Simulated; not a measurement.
# Timings for AlBH4SO: PBE, CCSD(T) and more

AlBH4SO has 8 atoms, and is taken here as neutral and with spin multiplicity 1. A run at the CCSD(T)/def2-TZVPP level (202 basis functions) took 25 s, on 2 threads of an Intel Xeon 6975P-C (Granite Rapids). Every run below took under a minute.

Neighbour distances include: Al–S 2.19 Å, B–S 1.83 Å, B–O 1.35 Å, Al–H 1.58 Å. Single points, computed with an electronic-structure code. Settings: def2-TZVPP (202 functions). Each one ran with 2 threads of an Intel Xeon 6975P-C (Granite Rapids).
- PBE-D4: 1.5 s; energy −742.83243 hartree
- r²SCAN-D4: 2.5 s; energy −743.15637 hartree
- B3LYP-D4: 2.0 s; energy −743.32328 hartree
- PBE0-D4: 1.9 s; energy −742.89630 hartree, HOMO–LUMO gap 6.56 eV
- ωB97M-V: 4.9 s; energy −743.18607 hartree
- CCSD(T) (12 frozen orbitals): 25 s; energy −742.15678 hartree, correlation energy −0.65848 hartree

At the same numerical settings on the same kind of machine, r²SCAN-D4 took about 1.6 times as long as PBE-D4, ωB97M-V about 3.3 times and CCSD(T) about 17 times.

The CCSD(T) run was launched with `dft run in.yaml --threads 2 --pin off --events-out ev --progress --plain --max-ram 4352MiB`.

Times are wall-clock times, each measured once on a shared host, where other jobs can slow it. The program was a development build of December 2026, and later builds may differ in speed. Unless noted, its times include a search for a lower state from other starts. Results belong to these settings; their convergence is not shown here.
